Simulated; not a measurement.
# The cost of calculations on CH2FNaO

CH2FNaO has 6 atoms, and is taken here with a charge of +1 and with spin multiplicity 2. A run at the r²SCAN-D4/def2-SVP level (67 basis functions) took 2.0 s, on 2 threads of an Arm Neoverse V1.

Neighbour distances include: Na–O 2.19 Å, Na–C 2.63 Å, C–F 1.33 Å, C–O 1.35 Å. Single points, run with an electronic-structure code. Settings: unrestricted. Each run used 2 threads of an Arm Neoverse V1.
- r²SCAN-D4 (def2-SVP, 67 functions; no search from other starts): 2.0 s; energy −376.06380 hartree
- HF (STO-3G, 26 functions): 0.12 s; energy −370.20617 hartree

No ratio is drawn from the two times, since the runs differ in settings.

The r²SCAN-D4/def2-SVP run was launched with `dft run input.yaml --threads 2 --pin off --max-ram 4350MiB --events-out events.jsonl --progress --plain --runs-dir runs`.

Each time is the wall time of a single run on a shared host, where other jobs can slow it. The program was a development build of December 2026, and later builds may differ in speed. Unless noted, its times include a search for a lower state from other starts. The results hold for the settings shown, and need not be converged.
